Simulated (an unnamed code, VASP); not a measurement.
Timings for Si3Br: PBE and r²SCAN

The system is a crystal of composition Si3Br. A run at the r²SCAN level (16 atoms, 8×2×6 k mesh) took 45 min in VASP, with 1 MPI rank on an Intel Xeon.

Starting cell: 16 atoms, space group Pmna, edges of 3.948, 16.981 and 5.801 Å, angles of 90°, 24.31 Å³ per atom. Relaxation of cell and atoms, run with the unnamed code. Settings: plane waves to 420 eV with PAW; an 8×2×6 k mesh; no spin polarisation; PBE. Result: relaxed volume 24.89 Å³/atom, gap 1.03 eV.

Another cell: 16 atoms, space group Pmna, edges of 3.928, 17.450 and 5.811 Å, angles of 90°, 24.89 Å³ per atom. Single point with forces, stress and fields on a grid, run with VASP 6.6.1. Settings: plane waves to 550 eV with PAW (Br, Si); an 8×2×6 k mesh; no spin polarisation. r²SCAN took 45 min with 1 MPI rank on an Intel Xeon. Result: gap 1.25 eV, pressure −1.4 GPa, largest force 0.229 eV/Å.

The time of r²SCAN includes a first step with PBE, which took 14 min.

Each step of the r²SCAN run was launched with:
    mpirun -np 1 vasp_std > vasp.out

Each time is the wall time of a single run on a host shared with other jobs, which makes it rough. The unnamed code was a development build of December 2026. Gaps are read on the k mesh, which can miss the band edges. Results belong to these settings; their convergence is not shown here.
